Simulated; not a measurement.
Timings for C2H9NO2Si: B3LYP and BHLYP

C2H9NO2Si (SMILES C[SiH2]C(N)(O)O) has 15 atoms, and is taken here as neutral and with spin multiplicity 1. A geometry optimisation at the BHLYP/def2-SVP level (133 basis functions) needed 53 s, on 2 threads of an AMD EPYC 9R14 (Zen 4).

Neighbour distances at the start include: Si–C 1.83 to 1.94 Å, C–O 1.38 to 1.42 Å, C–N 1.50 Å, Si–H 1.49 to 1.51 Å. Geometry optimisations, run with an electronic-structure code.

Method  Basis                     Energy (hartree)  Dipole (D)  Wall time  Hardware                                             Notes
B3LYP   STO-3G (43 functions)     −569.17676        1.18        1.7 min    1 thread, Intel Xeon Platinum 8259CL (Cascade Lake)  unrestricted
BHLYP   def2-SVP (133 functions)  −575.85307        1.09        53 s       2 threads, AMD EPYC 9R14 (Zen 4)

No ratio is drawn from the two times, since the runs differ in hardware and settings.

The BHLYP/def2-SVP run was launched with:
    dft run input.yaml --threads 2 --pin off --max-ram 3072MiB --backend cpu --events-out ev --progress --plain --runs-dir out

Each time is the wall time of a single run on a host shared with other jobs, which makes it rough. The times of the program are those of a development build of December 2026. Unless noted, its times include a search for a lower state from other starts. The results hold for the settings shown, and need not be converged.
